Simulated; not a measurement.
# SiHF at 13 levels of theory: results, times and hardware

SiHF has 3 atoms, and is taken here as neutral and with spin multiplicity 5, which need not be its ground state. A run at the CCSD(T)/def2-QZVPP level (157 basis functions) finished in 2.1 min, on 4 threads of an Arm Neoverse V1. Every run below took under five minutes.

Neighbour distances: Si–F 1.61 Å, Si–H 1.49 Å. Single points, computed with an electronic-structure code.

| Method | Basis | Energy (hartree) | Correlation energy (hartree) | Dipole (D) | Wall time | Hardware | Notes |
| --- | --- | --- | --- | --- | --- | --- | --- |
| LDA | cc-pVDZ (37 functions) | −387.72438 | – | – | 1.2 s | 1 thread, Arm Neoverse V2 | unrestricted |
| PBE | cc-pVDZ (37 functions) | −389.29752 | – | – | 2.6 s | 1 thread, Arm Neoverse V2 | unrestricted |
| r²SCAN | cc-pVDZ (37 functions) | −389.47469 | – | 1.32 | 5.5 s | 1 thread, Arm Neoverse V2 | unrestricted; also forces |
| HF | cc-pVDZ (37 functions) | −388.58711 | – | – | 0.84 s | 1 thread, Arm Neoverse V2 | unrestricted |
| B3LYP | cc-pVDZ (37 functions) | −389.54268 | – | – | 1.1 s | 1 thread, Arm Neoverse V2 | unrestricted |
| r²SCAN0 | cc-pVDZ (37 functions) | −389.45155 | – | – | 2.6 s | 1 thread, Arm Neoverse V2 | unrestricted |
| ωB97M-V | cc-pVDZ (37 functions) | −389.46399 | – | 1.37 | 6.5 s | 1 thread, Arm Neoverse V2 | unrestricted; also forces |
| B2PLYP | cc-pVDZ (37 functions) | −389.32177 | – | – | 1.6 s | 1 thread, Arm Neoverse V2 | 6 frozen orbitals; unrestricted |
| RPA@PBE | cc-pVDZ (37 functions) | −388.97050 | −0.42499 | – | 3.8 s | 1 thread, Arm Neoverse V2 | 6 frozen orbitals; unrestricted |
| SC-NEVPT2(8,6) | 6-31G* (36 functions) | −388.76663 | – | – | 3.3 s | 1 thread, Arm Neoverse V2 | frozen core; restricted open-shell |
| CCSD(T) | cc-pVDZ (37 functions) | −388.83994 | −0.25283 | – | 6.5 s | 1 thread, Arm Neoverse V2 | 6 frozen orbitals; unrestricted; also forces |
| CCSD(T) | def2-QZVPP (157 functions) | −389.04882 | −0.36060 | – | 2.1 min | 4 threads, Arm Neoverse V1 | 6 frozen orbitals; unrestricted |
| CCSDT | cc-pVDZ (37 functions) | −388.84127 | −0.25415 | – | 14 s | 1 thread, Arm Neoverse V2 | 6 frozen orbitals; unrestricted |
| CCSDT(Q) | cc-pVDZ (37 functions) | −388.84206 | −0.25494 | – | 20 s | 1 thread, Arm Neoverse V2 | 6 frozen orbitals; unrestricted |

No ratio to PBE/cc-pVDZ is drawn for the higher levels, because of different hardware or settings or searches for a lower state. CCSDT(Q)/cc-pVDZ lies 2.12 millihartree below CCSD(T)/cc-pVDZ. The T1 diagnostic reaches 0.061, so coupled cluster is less dependable here than usual.

The CCSD(T)/def2-QZVPP run was launched with `dft run in.yaml --threads 4 --pin off --events-out ev --progress --plain --max-ram 9574MiB`.

Times are wall-clock times, each measured once on a shared host, where other jobs can slow it. The program was a development build of December 2026, and later builds may differ in speed. Unless noted, its times include a search for a lower state from other starts. The results hold for the settings shown, and need not be converged.
